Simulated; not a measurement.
Timings for CH3OSe: r²SCAN, PBE0 and more

CH3OSe (SMILES O[CH][SeH]) has 6 atoms, and is taken here as neutral and with spin multiplicity 2. A run at the PBE0/def2-TZVPD level (161 basis functions) finished in 2.2 s, on 1 thread of an AMD EPYC 9R45 (Zen 5). Every run below took under ten seconds.

Neighbour distances include: C–Se 1.89 Å, C–O 1.35 Å, Se–H 1.47 Å, O–H 0.97 Å. Single points, computed with an electronic-structure code. Settings: unrestricted. Each run used 1 thread of an Arm Neoverse V2.

Method     Basis                    Energy (hartree)  Wall time  Notes
r²SCAN-D4  def2-SVP (75 functions)  −2516.16998       3.6 s      no search from other starts
HF         STO-3G (31 functions)    −2486.47460       0.22 s

No cost ratio is given, since the runs differ in settings.

Another geometry was used too. Neighbour distances include: C–Se 1.80 Å, C–O 1.27 Å, Se–H 1.48 Å, O–H 0.98 Å. Single point, computed with an electronic-structure code. Settings: def2-TZVPD (161 functions); unrestricted; no search from other starts. PBE0 took 2.2 s on 1 thread of an AMD EPYC 9R45 (Zen 5). Result: energy −2516.24093 hartree.

The PBE0/def2-TZVPD run was launched with:
    dft run input.yaml --threads 1 --pin off --max-ram 2610MiB --events-out events.jsonl --progress --plain --runs-dir runs

Each time is the wall time of a single run on a shared host, where other jobs can slow it. The program was a development build of December 2026, and later builds may differ in speed. Unless noted, its times include a search for a lower state from other starts. The results hold for the settings shown, and need not be converged.
